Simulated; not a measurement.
# The cost of calculations on InCl4

InCl4 has 5 atoms, and is taken here as neutral and with spin multiplicity 2. A geometry optimisation at the PBE0-D4/def2-SVP level (98 basis functions) finished in 33 s, on 4 threads of an Arm Neoverse V1. Every run below took under a minute.

Neighbour distances at the start: In–Cl 2.37 Å, Cl–Cl 2.04 Å. No bond of normal length joins InCl2 and Cl2, which come within 3.63 Å. Geometry optimisation, run with an electronic-structure code. Settings: def2-SVP (98 functions); unrestricted; core potential. PBE0-D4 took 33 s on 4 threads of an Arm Neoverse V1. Result: energy −2029.84020 hartree, dipole 1.10 D.

Neighbour distances at the start: In–Cl 2.38 Å, Cl–Cl 2.03 Å. No bond of normal length joins InCl2 and Cl2, which come within 3.64 Å. Geometry optimisation, run with an electronic-structure code. Settings: def2-SVP (98 functions); unrestricted; core potential. HF took 16 s on 2 threads of an Intel Xeon Platinum 8375C (Ice Lake). Result: energy −2026.67730 hartree, dipole 3.49 D.

The PBE0-D4 run was launched with `dft run input.yaml --threads 4 --pin off --max-ram 5120MiB --backend cpu --events-out ev --progress --plain --runs-dir out`.

Times are wall-clock times, each measured once on a shared host, where other jobs can slow it. The times of the program are those of a development build of December 2026. Unless noted, its times include a search for a lower state from other starts. Results belong to these settings; their convergence is not shown here.
